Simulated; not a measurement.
# How long does r²SCAN take for Ba2SrIrO6?

The system is a periodic cell of composition Ba2SrIrO6. A relaxation of cell and atoms at the r²SCAN level (10 atoms, 6×6×6 k mesh) finished in 41 s, on 4 threads of an AMD EPYC 9R14 (Zen 4). Every run below took under five minutes.

Starting cell: 10 atoms, edges of 6.025 Å, angles of 60.5°, 15.63 Å³ per atom. Relaxations of cell and atoms, computed with an electronic-structure code. Settings: a 6×6×6 k mesh.

| Method | Basis | Relaxed volume (Å³/atom) | Gap (eV) | Net moment (μB) | Wall time | Hardware | Notes |
| --- | --- | --- | --- | --- | --- | --- | --- |
| PBE | PAW, 420 eV | 16.06 | none | 2.88 | 3.8 min | 1 thread, Arm Neoverse V1 | spin-polarised; also populations |
| r²SCAN | PAW (an earlier set), 500 eV | 15.68 | none | – | 41 s | 4 threads, AMD EPYC 9R14 (Zen 4) | no spin polarisation |

No cost ratio is given, since the runs differ in hardware and settings.

The r²SCAN run was launched with `dft run input.yaml --threads 4 --pin off --max-ram 10240MiB --backend cpu --events-out ev --progress --plain --runs-dir out`.

Times are wall-clock times, each measured once on a host shared with other jobs, which makes it rough. The times of the program are those of a development build of December 2026. Results belong to these settings; their convergence is not shown here.
